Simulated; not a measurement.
# What PBE and HSE06 cost for SnO

The system is a crystal of composition SnO. A run at the HSE06 level (8 atoms, 6×6×2 k mesh) finished in 47 s, on 8 threads of an Arm Neoverse V1. Every run below took under five minutes.

Cell: 8 atoms, space group Cmce, edges of 3.419, 3.419 and 11.944 Å, angles of 90°, 90° and 97.1°, 17.32 Å³ per atom. Single points with forces and stress, computed with an electronic-structure code. Settings: no spin polarisation.

| Method | Basis | k mesh | Gap (eV) | Pressure (GPa) | Largest force (eV/Å) | Wall time | Hardware |
| --- | --- | --- | --- | --- | --- | --- | --- |
| PBEsol | PAW (an earlier set), 420 eV | 6×6×2 | 1.30 | 0.0 | 0.009 | 4.3 s | 3 threads, Intel Xeon at 2.3 GHz |
| r²SCAN | PAW (an earlier set), 500 eV | 8×8×4 | 1.56 | 0.6 | 0.217 | 17 s | 4 threads, Intel Xeon Platinum 8488C (Sapphire Rapids) |
| HSE06 | PAW (an earlier set), 420 eV | 6×6×2 | 2.12 | 0.0 | 0.368 | 47 s | 8 threads, Arm Neoverse V1 |

No ratio to PBEsol is drawn for r²SCAN or HSE06, since the runs differ in hardware and settings. The gap is 0.82 eV wider with HSE06 than with PBEsol.

Starting cell: 8 atoms, space group Cmc2_1, edges of 3.581, 3.581 and 12.174 Å, angles of 90°, 90° and 102°, 19.09 Å³ per atom. Relaxations of cell and atoms, run with an electronic-structure code. Settings: an 8×8×4 k mesh; no spin polarisation.

| Method | Basis | Relaxed volume (Å³/atom) | Gap (eV) | Wall time | Hardware | Notes |
| --- | --- | --- | --- | --- | --- | --- |
| PBE | PAW (an earlier set), 420 eV | 19.67 | 1.59 | 2.8 min | 4 threads, Intel Xeon 6975P-C (Granite Rapids) |  |
| r²SCAN+rVV10 | PAW (an earlier set), 500 eV | 17.67 | 1.64 | 1.9 min | 4 threads, AMD EPYC 9R45 (Zen 5) | also fields on a grid |

No ratio is drawn from the two times, since the runs differ in hardware and settings.

The HSE06 run was launched with `dft run input.yaml --threads 8 --pin off --max-ram 22528MiB --backend cpu --events-out ev --progress --plain --runs-dir out`.

Times are wall-clock times, each measured once on a shared host, where other jobs can slow it. The program was a development build of December 2026, and later builds may differ in speed. Gaps are read on the k mesh, which can miss the band edges. Results belong to these settings; their convergence is not shown here.
